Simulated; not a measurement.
# COSSe: results and run times by method

COSSe (SMILES O=C1S[Se]1) has 4 atoms, and is taken here as neutral and with spin multiplicity 3, which need not be its ground state. A run at the PBE0/def2-TZVPD level (180 basis functions) needed 34 s, on 1 thread of an Intel Xeon at 2.5 GHz (Skylake/Cascade Lake). Every run below took under a minute.

Neighbour distances: Se–S 2.34 Å, C–Se 1.97 Å, C–S 1.75 Å, C–O 1.18 Å. Single point, run with an electronic-structure code. Settings: def2-TZVPD (180 functions); unrestricted. PBE0 took 34 s on 1 thread of an Intel Xeon at 2.5 GHz (Skylake/Cascade Lake). Result: energy −2912.51865 hartree.

Another geometry was used too. Neighbour distances: Se–S 2.26 Å, C–Se 1.90 Å, C–S 1.70 Å, C–O 1.17 Å. Single point, computed with an electronic-structure code. Settings: def2-SVP (78 functions); unrestricted; no search from other starts. r²SCAN-D4 took 6.9 s on 1 thread of an Intel Xeon at 2.5 GHz (Skylake/Cascade Lake). Result: energy −2912.39735 hartree.

The PBE0/def2-TZVPD run was launched with `dft run input.yaml --threads 1 --pin off --max-ram 2610MiB --events-out events.jsonl --progress --plain --runs-dir runs`.

Times are wall-clock times, each measured once on a host shared with other jobs, which makes it rough. The times of the program are those of a development build of December 2026. Unless noted, its times include a search for a lower state from other starts. Results belong to these settings; their convergence is not shown here.
